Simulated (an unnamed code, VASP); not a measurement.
# Ca3BF: results and run times by method

The system is a crystal of composition Ca3BF. A run at the r²SCAN level (5 atoms, 6×6×6 k mesh) needed 3.9 min in VASP, with 1 MPI rank on an Intel Xeon Platinum 8375C (Ice Lake).

Starting cell: 5 atoms, space group Pm-3m, edges of 4.578 Å, angles of 90°, 19.19 Å³ per atom. Relaxation of cell and atoms, run with the unnamed code. Settings: plane waves to 420 eV with PAW; a 4×4×4 k mesh; no spin polarisation; PBE. Result: relaxed volume 28.71 Å³/atom, no gap.

Another cell: 5 atoms, space group Pm-3m, edges of 4.551 Å, angles of 90°, 18.86 Å³ per atom. Single point, run with VASP 6.6.1. Settings: plane waves to 660 eV with PAW (B, Ca_sv, F); a 6×6×6 k mesh; no spin polarisation. r²SCAN took 3.9 min with 1 MPI rank on an Intel Xeon Platinum 8375C (Ice Lake). Result: gap 0.02 eV, pressure 3.7 GPa.

The time of r²SCAN includes a first step with PBE, which took 59 s.

Each step of the r²SCAN run was launched with `mpirun -np 1 vasp_std > vasp.out`.

Times are wall-clock times, each measured once on a shared host, where other jobs can slow it. The unnamed code was a development build of December 2026. Gaps are read on the k mesh, which can miss the band edges. Results belong to these settings; their convergence is not shown here.
